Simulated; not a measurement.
# Si10NH14Cl3 at 10 levels of theory: results, times and hardware

Si10NH14Cl3 has 28 atoms, and is taken here as neutral and with spin multiplicity 1. A run at the CCSD(T)/def2-SVP level (252 basis functions) finished in 9.2 s, on one NVIDIA H100 GPU and 11 threads of an AMD EPYC 7R13 (Zen 3). Every run below took under ten seconds.

Neighbour distances include: Si–Cl 2.05 Å, Si–Si 2.35 to 2.38 Å, Si–N 1.70 to 1.77 Å, Si–H 1.50 Å. Single points, computed with an electronic-structure code. Each run used one NVIDIA H100 GPU and 11 threads of an AMD EPYC 7R13 (Zen 3).

| Method | Basis | Energy (hartree) | Dipole (D) | Wall time | Notes |
| --- | --- | --- | --- | --- | --- |
| LDA | def2-TZVPP | −4322.64143 | 1.48 | 5.0 s | also forces |
| PBE-D4 | def2-TZVPP | −4337.09138 | 1.38 | 4.7 s | also forces |
| B97M-V | def2-TZVPP | −4338.08211 | 1.32 | 8.2 s | also forces |
| r²SCAN-D4 | def2-TZVPP | −4338.80597 | 1.46 | 5.2 s | also forces |
| B3LYP-D4 | def2-TZVPP | −4339.47565 | 1.43 | 6.3 s | also forces |
| PBE0-D4 | def2-TZVPP | −4337.49216 | 1.48 | 6.4 s | also forces |
| ωB97M-V | def2-TZVPP | −4338.85008 | 1.44 | 7.8 s | also forces |
| B2PLYP | def2-TZVPP | −4337.49259 | – | 6.5 s |  |
| MP2 | def2-TZVPP | −4332.82923 | – | 5.6 s |  |
| CCSD(T) | def2-SVP (252 functions) | −4331.05704 | – | 9.2 s |  |

No ratio to PBE-D4/def2-TZVPP is drawn for the higher levels, because of different settings or a GPU on a shared host.

Each time is the wall time of a single run on a host shared with other jobs, which makes it rough. Other jobs may have used the GPU too. The times of the program are those of a development build of December 2026. Unless noted, its times include a search for a lower state from other starts. The results hold for the settings shown, and need not be converged.
